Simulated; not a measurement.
# How long does B3LYP take for C4H5F3O?

C4H5F3O has 13 atoms, and is taken here with a charge of +1 and with spin multiplicity 2. A run at the B3LYP-D3(BJ)/aug-cc-pVTZ level (483 basis functions) took 5.8 min, on 4 threads of an Arm Neoverse N1. Every run below took under ten minutes.

Neighbour distances: C–F 1.37 to 1.38 Å, C–O 1.38 to 1.40 Å, C–C 1.51 to 1.52 Å, C–H 1.09 Å. Single points, computed with an electronic-structure code. Hardware for each run: 4 threads of an Arm Neoverse N1.

| Method | Basis | Energy (hartree) | Wall time | Notes |
| --- | --- | --- | --- | --- |
| PBE | 6-31G* (122 functions) | −529.22397 | 38 s | restricted open-shell |
| B3LYP-D3(BJ) | aug-cc-pVTZ (483 functions) | −529.98713 | 5.8 min | unrestricted |

No ratio is drawn from the two times, since the runs differ in settings.

The B3LYP-D3(BJ)/aug-cc-pVTZ run was launched with `dft run in.yaml --threads 4 --pin off --events-out ev --progress --plain --max-ram 11315MiB`.

Each time is the wall time of a single run on a host shared with other jobs, which makes it rough. The program was a development build of December 2026, and later builds may differ in speed. Unless noted, its times include a search for a lower state from other starts. The results hold for the settings shown, and need not be converged.
